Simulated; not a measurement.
Timings for Al4F2: PBE, CCSD(T) and more

Al4F2 has 6 atoms, and is taken here with a charge of −1 and with spin multiplicity 2. A run at the CCSD(T)/def2-SVPD level (142 basis functions) needed 63 s, on 4 threads of an Arm Neoverse V1, building on an earlier run.

Neighbour distances: Al–Al 2.51 to 2.72 Å, Al–F 1.74 Å. Single points, run with an electronic-structure code. Settings: unrestricted; no search from other starts.

Method     Basis                       Energy (hartree)  Correlation energy (hartree)  Wall time  Hardware                    Notes
LDA        def2-TZVPD (252 functions)  −1164.29090       –                             3.7 s      4 threads, Arm Neoverse V1  started from an earlier run
PBE-D4     def2-TZVPD (252 functions)  −1169.01268       –                             7.5 s      4 threads, Arm Neoverse V1  started from an earlier run
r²SCAN-D4  def2-TZVPD (252 functions)  −1169.53341       –                             22 s       4 threads, Arm Neoverse V1  started from an earlier run
BHLYP-D4   def2-TZVPD (252 functions)  −1169.63431       –                             33 s       4 threads, Arm Neoverse V1  started from an earlier run
PBE0-D4    def2-TZVPD (252 functions)  −1169.08095       –                             21 s       4 threads, Arm Neoverse N1  started from an earlier run
ωB97M-V    def2-TZVPD (252 functions)  −1169.59265       –                             1.8 min    4 threads, Arm Neoverse V1  started from an earlier run
PBE-QIDH   6-31G* (100 functions)      −1168.42981       –                             14 s       4 threads, Arm Neoverse V1  22 frozen orbitals
MP2        def2-TZVPD (252 functions)  −1167.59252       −0.79069                      15 s       4 threads, Arm Neoverse V1  22 frozen orbitals; started from an earlier run
RPA@PBE    def2-TZVPD (252 functions)  −1168.01356       −1.29748                      13 s       4 threads, Arm Neoverse V1  22 frozen orbitals; started from an earlier run
CCSD(T)    def2-SVPD (142 functions)   −1166.93818       −0.71145                      63 s       4 threads, Arm Neoverse V1  22 frozen orbitals; started from an earlier run

No ratio to PBE-D4/def2-TZVPD is drawn for the higher levels, because of different hardware or settings or a start from an earlier run. ⟨S²⟩ of the unrestricted determinant reaches 1.29, against 0.75 for a pure spin state. The T1 diagnostic reaches 0.050, so coupled cluster is less dependable here than usual.

The CCSD(T)/def2-SVPD run was launched with:
    dft run in.yaml --threads 4 --pin off --events-out ev --progress --plain --max-ram 4787MiB

Times are wall-clock times, each measured once on a shared host, where other jobs can slow it. The program was a development build of December 2026, and later builds may differ in speed. Results belong to these settings; their convergence is not shown here.
